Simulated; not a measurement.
# Timings for LiSc2AlN2: PBE and r²SCAN

The system is a crystal of composition LiSc2AlN2. A run at the r²SCAN level (6 atoms, 12×12×4 k mesh) took 14 s, on 1 thread of an Intel Xeon Platinum 8488C (Sapphire Rapids).

Cell: 6 atoms, space group P-3m1, edges of 3.266, 3.266 and 10.093 Å, angles of 90°, 90° and 120°, 15.54 Å³ per atom. Single points with forces and stress, computed with an electronic-structure code. Settings: a 12×12×4 k mesh; no spin polarisation. Hardware for each run: 1 thread of an Intel Xeon Platinum 8488C (Sapphire Rapids).

| Method | Basis | Gap (eV) | Pressure (GPa) | Largest force (eV/Å) | Wall time | Notes |
| --- | --- | --- | --- | --- | --- | --- |
| PBE | PAW, 420 eV | none | 0.0 | 0.003 | 54 s | also bands on a path, DOS, Bader charges, populations and fields on a grid |
| r²SCAN | PAW, 500 eV | none | −1.0 | 0.196 | 14 s |  |

No cost ratio is given, since the runs differ in settings.

The r²SCAN run was launched with `dft run input.yaml --threads 1 --pin off --max-ram 2560MiB --backend cpu --events-out ev --progress --plain --runs-dir out`.

Times are wall-clock times, each measured once on a host shared with other jobs, which makes it rough. The program was a development build of December 2026, and later builds may differ in speed. Results belong to these settings; their convergence is not shown here.
